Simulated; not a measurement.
# The cost of calculations on P3Se7

P3Se7 has 10 atoms, and is taken here with a charge of −1 and with spin multiplicity 3, which need not be its ground state. A run at the PBE0-D4/def2-SVP level (278 basis functions) needed 90 s, on 6 threads of an Intel Xeon at 2.5 GHz. Every run below took under five minutes.

Neighbour distances: Se–Se 2.32 to 2.91 Å, P–Se 2.10 to 2.35 Å, P–P 2.28 Å. Single points, computed with an electronic-structure code. Settings: def2-SVP (278 functions); unrestricted; no search from other starts. Each one ran with 6 threads of an Intel Xeon at 2.5 GHz.

| Method | Energy (hartree) | Wall time | Notes |
| --- | --- | --- | --- |
| PBE-D4 | −17829.89789 | 25 s | started from an earlier run |
| PBE0-D4 | −17830.47594 | 90 s |  |

No cost ratio is given, since the runs differ in settings. The highest filled level lies above zero in at least one run, where the extra charge is then held only by the finite basis.

The PBE0-D4 run was launched with `dft run in.yaml --threads 6 --pin off --events-out ev --progress --plain --max-ram 7833MiB`.

Each time is the wall time of a single run on a shared host, where other jobs can slow it. The program was a development build of December 2026, and later builds may differ in speed. Results belong to these settings; their convergence is not shown here.
